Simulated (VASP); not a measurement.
# Ge at 2 levels of theory: results, times and hardware

The system is a crystal of composition Ge. A run at the r²SCAN level (8 atoms, 6×6×10 k mesh) took 34 min in VASP, with 1 MPI rank on an Intel Xeon.

Cell: 8 atoms, space group P4_322, edges of 7.505, 7.505 and 3.949 Å, angles of 90°, 27.80 Å³ per atom. Single points with forces and stress, run with VASP 6.6.1. Settings: a 6×6×10 k mesh; no spin polarisation.
- PBE (plane waves to 520 eV with PAW (Ge_d)): 13 min with 1 MPI rank on an Intel Xeon Platinum 8259CL (Cascade Lake); no gap, pressure 0.0 GPa, largest force 0.006 eV/Å
- r²SCAN (plane waves to 550 eV with PAW (Ge_d)): 34 min with 1 MPI rank on an Intel Xeon; no gap, pressure −2.1 GPa, largest force 0.225 eV/Å

No cost ratio is given, since the runs differ in hardware and settings. The time of r²SCAN includes a first step with PBE, which took 12 min.

Each step of the r²SCAN run was launched with `mpirun -np 1 vasp_std > vasp.out`.

Times are wall-clock times, each measured once on a shared host, where other jobs can slow it. The results hold for the settings shown, and need not be converged.
